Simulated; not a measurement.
# CAgBrO at 13 levels of theory: results, times and hardware

CAgBrO has 4 atoms, and is taken here as neutral and with spin multiplicity 1. A run at the CCSD(T)/def2-TZVPP level (166 basis functions) took 65 s, on 4 threads of an Arm Neoverse V2, building on an earlier run.

Neighbour distances: Ag–Br 2.39 Å, Ag–C 2.02 Å, C–O 1.13 Å. Single points, run with an electronic-structure code. Settings: no search from other starts. Each run used 4 threads of an Arm Neoverse V2.

| Method | Basis | Energy (hartree) | Correlation energy (hartree) | HOMO–LUMO gap (eV) | Wall time | Notes |
| --- | --- | --- | --- | --- | --- | --- |
| PBE-D4 | def2-TZVP (150 functions) | −2834.09882 | – | 2.71 | 0.95 s | core potential; started from an earlier run |
| r²SCAN-D4 | def2-TZVP (150 functions) | −2834.56982 | – | 3.06 | 2.2 s | core potential; started from an earlier run |
| HF | STO-3G (55 functions) | −7802.55569 | – | 10.62 | 0.25 s |  |
| B3LYP-D4 | def2-TZVP (150 functions) | −2834.67443 | – | 4.16 | 1.5 s | core potential; started from an earlier run |
| PBE0-D4 | def2-TZVP (150 functions) | −2834.15912 | – | 4.62 | 1.4 s | core potential; started from an earlier run |
| ωB97X-V | def2-TZVP (150 functions) | −2834.28543 | – | 9.00 | 4.2 s | core potential; started from an earlier run |
| B2PLYP | def2-TZVP (150 functions) | −2833.98815 | – | – | 2.6 s | 11 frozen orbitals; core potential; started from an earlier run |
| MP2 | def2-TZVP (150 functions) | −2832.51530 | −1.13654 | – | 1.1 s | 11 frozen orbitals; core potential; started from an earlier run |
| RPA@PBE | def2-TZVP (150 functions) | −2832.90710 | −1.59827 | – | 2.3 s | 11 frozen orbitals; core potential; started from an earlier run |
| CCSD(T) | def2-TZVPP (166 functions) | −2832.72083 | −1.34113 | – | 65 s | 11 frozen orbitals; core potential; started from an earlier run |

No ratio to PBE-D4/def2-TZVP is drawn for the higher levels, because of different settings or a start from an earlier run.

Neighbour distances at the start: Ag–Br 2.38 Å, Ag–C 1.98 Å, C–O 1.13 Å. Geometry optimisations, run with an electronic-structure code. Settings: def2-TZVPP (166 functions); core potential. Hardware for each run: 8 threads of an Intel Xeon Platinum 8488C (Sapphire Rapids).

| Method | Energy (hartree) | Correlation energy (hartree) | Dipole (D) | Wall time | Notes |
| --- | --- | --- | --- | --- | --- |
| PBE | −2834.09686 | – | 4.48 | 3.1 s |  |
| r²SCAN | −2834.57064 | – | 4.82 | 5.5 s |  |
| B3LYP | −2834.66946 | – | 5.53 | 6.7 s |  |
| MP2 | −2832.71064 | −1.33891 | – | 11 s | 11 frozen orbitals |
| CCSD(T) | −2832.72087 | −1.34144 | – | 15 min | 11 frozen orbitals; no search from other starts |

No ratio to PBE is drawn for the higher levels, because of different settings or possibly different numbers of steps.

The CCSD(T)/def2-TZVPP (single point) run was launched with `dft run in.yaml --threads 4 --pin off --events-out ev --progress --plain --max-ram 3916MiB`.

Each time is the wall time of a single run on a shared host, where other jobs can slow it. The program was a development build of December 2026, and later builds may differ in speed. Unless noted, its times include a search for a lower state from other starts. Results belong to these settings; their convergence is not shown here.
